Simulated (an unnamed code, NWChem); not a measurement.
# The cost of calculations on ZnAlH2OF

ZnAlH2OF (SMILES [OH][AlH][Zn][F]) has 6 atoms, and is taken here as neutral and with spin multiplicity 1. A run at the CCSD(T)/def2-TZVPP level (196 basis functions) needed 90 s in the unnamed code, on 2 threads of an Arm Neoverse V1. Every run below took under five minutes.

Neighbour distances include: Zn–Al 2.44 Å, Zn–F 1.77 Å, Al–O 1.70 Å, Al–H 1.59 Å. Single points, computed with the unnamed code. Hardware for each run: 2 threads of an Arm Neoverse V1.

| Method | Basis | Energy (hartree) | Correlation energy (hartree) | HOMO–LUMO gap (eV) | Dipole (D) | Wall time | Notes |
| --- | --- | --- | --- | --- | --- | --- | --- |
| BLYP-D4 | def2-TZVPP (196 functions) | −2198.36327 | – | 3.97 | – | 2.5 s |  |
| revPBE-D4 | def2-TZVPP (196 functions) | −2198.05420 | – | 3.99 | – | 2.5 s |  |
| B97M-V | def2-TZVPP (196 functions) | −2197.80497 | – | 4.28 | – | 9.5 s |  |
| r²SCAN-D4 | def2-TZVPP (196 functions) | −2198.16015 | – | 4.41 | 3.95 | 6.0 s | also forces |
| HSE06-D4 | def2-TZVPP (196 functions) | −2197.72343 | – | 4.94 | – | 4.3 s |  |
| LC-ωPBE | def2-TZVPP (196 functions) | −2197.86529 | – | 10.20 | – | 2.9 s |  |
| PBE0-D4 | def2-TZVPP (196 functions) | −2197.73869 | – | 5.70 | – | 3.8 s |  |
| PBE-QIDH | def2-TZVPP (196 functions) | −2197.37893 | – | – | – | 6.5 s | 16 frozen orbitals |
| MP2 | def2-QZVPP (344 functions) | −2196.58910 | −1.16168 | – | – | 17 s | 16 frozen orbitals |
| RPA@PBE | def2-TZVPP (196 functions) | −2196.80694 | −1.51947 | – | – | 5.5 s | 16 frozen orbitals |
| CCSD(T) | def2-TZVPP (196 functions) | −2196.43998 | −1.07118 | – | – | 90 s | 16 frozen orbitals |

At the same numerical settings on the same kind of machine, PBE-QIDH/def2-TZVPP took about 2.7 times as long as BLYP-D4/def2-TZVPP, RPA@PBE/def2-TZVPP about 2.2 times and CCSD(T)/def2-TZVPP about 37 times. No ratio to BLYP-D4/def2-TZVPP is drawn for r²SCAN-D4/def2-TZVPP or MP2/def2-QZVPP, since the runs differ in settings.

Another geometry was used too. Neighbour distances include: Zn–Al 2.43 Å, Zn–F 1.76 Å, Al–O 1.63 Å, Al–H 1.55 Å. Single points, run with NWChem 7.3.0. Each one ran with 1 thread of an AMD EPYC 9R45 (Zen 5).

| Method | Basis | Energy (hartree) | HOMO–LUMO gap (eV) | Dipole (D) | Notes |
| --- | --- | --- | --- | --- | --- |
| HF | 3-21G (62 functions) | −2184.15647 | – | 4.79 | also forces |
| B3LYP | 6-31G* (92 functions) | −2197.87505 | 4.74 | 4.27 | Cartesian functions; also forces |
| B2PLYP | 3-21G (62 functions) | −2186.32987 | – | – | 12 frozen orbitals |

No ratio to HF/3-21G is drawn for B3LYP/6-31G* or B2PLYP/3-21G, since the runs differ in settings.

The CCSD(T)/def2-TZVPP run was launched with `dft run in.yaml --threads 2 --pin off --events-out ev --progress --plain --max-ram 4352MiB`.

Times are wall-clock times, each measured once on a shared host, where other jobs can slow it. The times of the unnamed code are those of a development build of December 2026. Unless noted, its times include a search for a lower state from other starts. The results hold for the settings shown, and need not be converged.
